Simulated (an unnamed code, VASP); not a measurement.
# Ga12O18F at 4 levels of theory: results, times and hardware

The system is a supercell of composition Ga12O18F with a charge of −1 per cell. A run at the HSE06 level (31 atoms, 1×1×1 shifted k mesh) needed 22 s in the unnamed code, on 8 threads of an Intel Xeon Platinum 8375C (Ice Lake).

Cell: 31 atoms, edges of 9.250, 5.877 and 6.416 Å, angles of 103.3°, 103.9° and 90°, 10.61 Å³ per atom. Single points with forces, run with the unnamed code. Settings: no spin polarisation. Hardware for each run: 8 threads of an Intel Xeon Platinum 8375C (Ice Lake).

| Method | Basis | k mesh | Gap (eV) | Largest force (eV/Å) | Wall time |
| --- | --- | --- | --- | --- | --- |
| LDA | PAW (an earlier set), 420 eV | 1×1×1 shifted | 3.86 | 0.375 | 2.5 s |
| PBE | PAW (an earlier set), 420 eV | 2×2×2 shifted | 3.27 | 0.036 | 6.0 s |
| r²SCAN | PAW (an earlier set), 500 eV | 1×1×1 shifted | 4.59 | 0.328 | 3.9 s |
| HSE06 | PAW (an earlier set), 420 eV | 1×1×1 shifted | 5.88 | 0.331 | 22 s |

On like hardware and at like settings, HSE06 took about 8.9 times as long as LDA. No ratio to LDA is drawn for r²SCAN, since the runs differ in settings. From LDA to HSE06 the gap goes from 3.86 to 5.88 eV. At one k point in this cell, the results of HSE06 may be off.

The cell is the same as above. Single point with forces and stress, run with VASP 6.6.1. Settings: plane waves to 520 eV with PAW (F, Ga_d, O); a 1×1×1 shifted k mesh; no spin polarisation; symmetry off. HSE06 (PRECFOCK = Fast) result: largest force 0.259 eV/Å.

The HSE06 (unnamed code) run was launched with `dft run input.yaml --threads 8 --pin off --max-ram 18841MiB --backend cpu --events-out ev --progress --plain --runs-dir out`.

Times are wall-clock times, each measured once on a host shared with other jobs, which makes it rough. The unnamed code was a development build of December 2026, and later builds may differ in speed. Gaps lie between the cell's highest filled and lowest empty level on the k mesh. The 1×1×1 mesh is coarse, and a denser one would cost more. The results hold for the settings shown, and need not be converged.
